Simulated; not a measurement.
# The cost of calculations on CH6F2Si2

CH6F2Si2 (SMILES F[SiH](F)C[SiH3]) has 11 atoms, and is taken here as neutral and with spin multiplicity 1. A run at the CCSD(T)/def2-TZVPP level (261 basis functions) took 3.0 min, on 4 threads of an Arm Neoverse V1.

Neighbour distances: Si–F 1.59 Å, Si–C 1.84 to 1.88 Å, Si–H 1.48 to 1.49 Å, C–H 1.10 Å. Single points, computed with an electronic-structure code. Hardware for each run: 4 threads of an Arm Neoverse V1.

| Method | Basis | Energy (hartree) | Correlation energy (hartree) | HOMO–LUMO gap (eV) | Dipole (D) | Wall time | Notes |
| --- | --- | --- | --- | --- | --- | --- | --- |
| PBE-D4 | def2-TZVPP (261 functions) | −820.10960 | – | 7.35 | 2.14 | 2.6 s | also forces |
| r²SCAN-D4 | def2-TZVPP (261 functions) | −820.50426 | – | 8.18 | 2.20 | 5.5 s | also forces |
| B3LYP-D4 | def2-TZVPP (261 functions) | −820.72359 | – | 9.05 | 2.23 | 4.9 s | also forces |
| PBE0-D4 | def2-TZVPP (261 functions) | −820.17919 | – | 9.50 | – | 3.2 s |  |
| ωB97X-V | def2-TZVPP (261 functions) | −820.49303 | – | 13.78 | – | 8.5 s |  |
| B2PLYP | def2-TZVPP (261 functions) | −820.27824 | – | – | – | 6.0 s | 13 frozen orbitals |
| MP2 | def2-QZVPP (491 functions) | −819.42181 | −0.99929 | – | – | 23 s | 13 frozen orbitals |
| CCSD(T) | def2-TZVPP (261 functions) | −819.38529 | −0.99300 | – | – | 3.0 min | 13 frozen orbitals |

At the same numerical settings on the same kind of machine, r²SCAN-D4/def2-TZVPP took about 2.1 times as long as PBE-D4/def2-TZVPP, and B3LYP-D4/def2-TZVPP about 1.9 times. No ratio to PBE-D4/def2-TZVPP is drawn for the other higher levels, since the runs differ in settings.

The CCSD(T)/def2-TZVPP run was launched with `dft run in.yaml --threads 4 --pin off --events-out ev --progress --plain --max-ram 10444MiB`.

Times are wall-clock times, each measured once on a shared host, where other jobs can slow it. The times of the program are those of a development build of December 2026. Unless noted, its times include a search for a lower state from other starts. Results belong to these settings; their convergence is not shown here.
